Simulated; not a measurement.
# C6H7PS: results and run times by method

C6H7PS (SMILES Cc1cccc(S)p1) has 15 atoms, and is taken here as neutral and with spin multiplicity 1. A run at the CCSD(T)/def2-SVP level (155 basis functions) took 33 s, on 2 threads of an Intel Xeon Gold 6455B (Sapphire Rapids). Every run below took under a minute.

Neighbour distances include: C–S 1.78 Å, C–P 1.75 to 1.76 Å, C–C 1.40 to 1.51 Å, S–H 1.35 Å. Single points, run with an electronic-structure code. Hardware for each run: 2 threads of an Intel Xeon Gold 6455B (Sapphire Rapids).

| Method | Basis | Energy (hartree) | Correlation energy (hartree) | Wall time | Notes |
| --- | --- | --- | --- | --- | --- |
| MP2 | def2-TZVPP (368 functions) | −970.92768 | −1.29108 | 16 s | 16 frozen orbitals |
| CCSD(T) | def2-SVP (155 functions) | −970.28453 | −1.15510 | 33 s | 16 frozen orbitals |

No cost ratio is given, since the runs differ in settings.

Another geometry was used too. Neighbour distances include: C–S 1.77 Å, C–P 1.74 to 1.75 Å, C–C 1.38 to 1.50 Å, S–H 1.33 Å. Single point, run with an electronic-structure code. Settings: def2-SVP (155 functions); no search from other starts. r²SCAN-D4 took 2.2 s on 2 threads of an Intel Xeon Gold 6455B (Sapphire Rapids). Result: energy −971.80156 hartree, HOMO–LUMO gap 3.42 eV.

The CCSD(T)/def2-SVP run was launched with `dft run input.yaml --threads 2 --pin off --max-ram 5220MiB --events-out events.jsonl --progress --plain --runs-dir runs`.

Each time is the wall time of a single run on a host shared with other jobs, which makes it rough. The program was a development build of December 2026, and later builds may differ in speed. Unless noted, its times include a search for a lower state from other starts. Results belong to these settings; their convergence is not shown here.
